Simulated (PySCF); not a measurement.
# How long does PBE0 take for C6H10Si?

C6H10Si (SMILES CC#CC1C[SiH2]C1) has 17 atoms, and is taken here as neutral and with spin multiplicity 1. An NMR calculation at the PBE0/pcSseg-1 level (176 basis functions) needed 22 s in PySCF, on 1 thread of an Arm Neoverse V2. Every run below took under a minute.

Neighbour distances: Si–C 1.90 Å, C–C 1.21 to 1.56 Å, Si–H 1.50 Å, C–H 1.10 Å. NMR calculations, run with PySCF 2.14.0 (with in-house routines). Settings: pcSseg-1 (176 functions); density fitting. Each run used 1 thread of an Arm Neoverse V2.

| Method | Mean C shielding (ppm) | Mean H shielding (ppm) | HOMO–LUMO gap (eV) | Wall time | Notes |
| --- | --- | --- | --- | --- | --- |
| PBE0 | 143.7 | 28.85 | 7.56 | 22 s | continuum solvent, water |
| mPW1PW91 | 142.5 | 29.01 | 7.41 | 20 s |  |

No ratio is drawn from the two times, since the runs differ in settings.

Each time is the wall time of a single run on a host shared with other jobs, which makes it rough. Results belong to these settings; their convergence is not shown here.
